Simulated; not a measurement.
# What r²SCAN and CCSD(T) cost for InAlSbHO

InAlSbHO has 5 atoms, and is taken here as neutral and with spin multiplicity 1. A run at the CCSD(T)/def2-SVP level (89 basis functions) needed 13 s, on 1 thread of an Arm Neoverse V1.

Neighbour distances: Al–Sb 2.47 Å, In–O 2.07 Å, Al–O 1.68 Å, Sb–H 1.75 Å. Single points, run with an electronic-structure code. Settings: core potential. Each one ran with 1 thread of an Arm Neoverse V1.

| Method | Basis | Energy (hartree) | Correlation energy (hartree) | HOMO–LUMO gap (eV) | Dipole (D) | Wall time | Notes |
| --- | --- | --- | --- | --- | --- | --- | --- |
| PBE0 | def2-TZVPD (204 functions) | −748.59297 | – | 2.95 | 6.40 | 17 s | also forces |
| MP2 | def2-TZVPP (187 functions) | −746.89088 | −0.91940 | – | – | 13 s | 14 frozen orbitals |
| CCSD(T) | def2-SVP (89 functions) | −746.23807 | −0.46254 | – | – | 13 s | 14 frozen orbitals |

No ratio to PBE0/def2-TZVPD is drawn for MP2/def2-TZVPP or CCSD(T)/def2-SVP, since the runs differ in settings.

Another geometry was used too. Neighbour distances: Al–Sb 2.51 Å, In–O 2.08 Å, Al–O 1.66 Å, Sb–H 1.76 Å. Single point, computed with an electronic-structure code. Settings: def2-SVP (89 functions); no search from other starts; core potential. r²SCAN-D4 took 3.3 s on 1 thread of an Arm Neoverse V1. Result: energy −748.68784 hartree, HOMO–LUMO gap 1.65 eV.

The CCSD(T)/def2-SVP run was launched with `dft run input.yaml --threads 1 --pin off --max-ram 2610MiB --events-out events.jsonl --progress --plain --runs-dir runs`.

Each time is the wall time of a single run on a shared host, where other jobs can slow it. The times of the program are those of a development build of December 2026. Unless noted, its times include a search for a lower state from other starts. Results belong to these settings; their convergence is not shown here.
